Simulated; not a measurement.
# How long does CCSD(T) take for C4H8OS?

C4H8OS (SMILES CCC(=S)OC) has 14 atoms, and is taken here as neutral and with spin multiplicity 1. A run at the CCSD(T)/def2-SVP level (128 basis functions) took 23 s, on 2 threads of an Intel Xeon at 2.7 GHz.

Neighbour distances: C–S 1.64 Å, C–O 1.33 to 1.42 Å, C–C 1.51 to 1.54 Å, C–H 1.10 Å. Single points, run with an electronic-structure code. Each run used 2 threads of an Intel Xeon at 2.7 GHz.

| Method | Basis | Energy (hartree) | Correlation energy (hartree) | Wall time | Notes |
| --- | --- | --- | --- | --- | --- |
| MP2 | def2-TZVPP (309 functions) | −629.70146 | −1.09039 | 11 s | 10 frozen orbitals |
| CCSD(T) | def2-SVP (128 functions) | −629.17713 | −0.96621 | 23 s | 10 frozen orbitals |

No cost ratio is given, since the runs differ in settings.

Another geometry was used too. Neighbour distances: C–S 1.63 Å, C–O 1.33 to 1.41 Å, C–C 1.50 to 1.53 Å, C–H 1.09 Å. Single point, run with an electronic-structure code. Settings: def2-SVP (128 functions); no search from other starts. r²SCAN-D4 took 2.7 s on 2 threads of an Intel Xeon at 2.7 GHz. Result: energy −630.17531 hartree.

The CCSD(T)/def2-SVP run was launched with `dft run input.yaml --threads 2 --pin off --max-ram 4350MiB --events-out events.jsonl --progress --plain --runs-dir runs`.

Each time is the wall time of a single run on a host shared with other jobs, which makes it rough. The program was a development build of December 2026, and later builds may differ in speed. Unless noted, its times include a search for a lower state from other starts. Results belong to these settings; their convergence is not shown here.
